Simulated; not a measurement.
# K2NaMoO3F3 at 2 levels of theory: results, times and hardware

The system is a crystal of composition K2NaMoO3F3. A run at the r²SCAN level (20 atoms, 4×4×3 k mesh) needed 47 s, on 1 thread of an Intel Xeon 6975P-C (Granite Rapids). Every run below took under a minute.

Cell: 20 atoms, space group P4_2nm, edges of 6.026, 6.026 and 8.673 Å, angles of 90°, 15.75 Å³ per atom. Single points with forces, stress, populations and field gradients, run with an electronic-structure code. Settings: a 4×4×3 k mesh; no spin polarisation. Each one ran with 1 thread of an Intel Xeon 6975P-C (Granite Rapids).

| Method | Basis | Gap (eV) | Pressure (GPa) | Largest force (eV/Å) | Wall time | Notes |
| --- | --- | --- | --- | --- | --- | --- |
| PBE | PAW, 420 eV | 2.73 | −2.3 | 1.010 | 27 s | also fields on a grid |
| r²SCAN | PAW, 500 eV | 3.05 | −5.7 | 1.485 | 47 s |  |

No ratio is drawn from the two times, since the runs differ in settings. The forces show that the atoms are well away from equilibrium.

The r²SCAN run was launched with `dft run input.yaml --threads 1 --pin off --max-ram 2560MiB --backend cpu --events-out ev --progress --plain --runs-dir out`.

Each time is the wall time of a single run on a host shared with other jobs, which makes it rough. The times of the program are those of a development build of December 2026. Gaps are read on the k mesh, which can miss the band edges. Results belong to these settings; their convergence is not shown here.
